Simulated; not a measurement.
# The cost of calculations on C4H5B

C4H5B (SMILES BC=C=C=C) has 10 atoms, and is taken here as neutral and with spin multiplicity 1. A run at the CCSD(T)/def2-TZVPP level (225 basis functions) finished in 1.7 min, on 2 threads of an Arm Neoverse V2.

Neighbour distances: C–C 1.26 to 1.33 Å, B–C 1.53 Å, C–H 1.09 Å, B–H 1.19 to 1.20 Å. Single points, computed with an electronic-structure code. Each one ran with 2 threads of an Arm Neoverse V2.

| Method | Basis | Energy (hartree) | Correlation energy (hartree) | HOMO–LUMO gap (eV) | Dipole (D) | Wall time | Notes |
| --- | --- | --- | --- | --- | --- | --- | --- |
| LDA | def2-TZVPP (225 functions) | −178.48567 | – | 2.58 | – | 1.3 s |  |
| BLYP-D4 | def2-TZVPP (225 functions) | −180.17714 | – | 2.75 | – | 2.3 s |  |
| B97M-V | def2-TZVPP (225 functions) | −180.25308 | – | 3.16 | – | 9.0 s |  |
| r²SCAN-D4 | def2-TZVPP (225 functions) | −180.11910 | – | 3.04 | 1.99 | 4.6 s | also forces |
| HSE06-D4 | def2-TZVPP (225 functions) | −179.99109 | – | 3.96 | – | 3.0 s |  |
| PBE0-D4 | def2-TZVPP (225 functions) | −180.00203 | – | 4.73 | – | 2.8 s |  |
| r²SCAN0-D4 | def2-TZVPP (225 functions) | −180.09544 | – | 4.93 | – | 4.8 s |  |
| PBE-QIDH | def2-TZVPP (225 functions) | −179.95773 | – | – | – | 6.5 s | 5 frozen orbitals |
| MP2 | def2-QZVPP (435 functions) | −179.78491 | −0.75863 | – | – | 23 s | 5 frozen orbitals |
| RPA@PBE | def2-TZVPP (225 functions) | −180.16490 | −1.19479 | – | – | 5.5 s | 5 frozen orbitals |
| CCSD(T) | def2-TZVPP (225 functions) | −179.80745 | −0.78873 | – | – | 1.7 min | 5 frozen orbitals |

With matching settings and hardware, PBE-QIDH/def2-TZVPP took about 5.0 times as long as LDA/def2-TZVPP, RPA@PBE/def2-TZVPP about 4.2 times and CCSD(T)/def2-TZVPP about 78 times. No ratio to LDA/def2-TZVPP is drawn for r²SCAN-D4/def2-TZVPP or MP2/def2-QZVPP, since the runs differ in settings.

The CCSD(T)/def2-TZVPP run was launched with `dft run in.yaml --threads 2 --pin off --events-out ev --progress --plain --max-ram 4352MiB`.

Each time is the wall time of a single run on a host shared with other jobs, which makes it rough. The program was a development build of December 2026, and later builds may differ in speed. Unless noted, its times include a search for a lower state from other starts. Results belong to these settings; their convergence is not shown here.
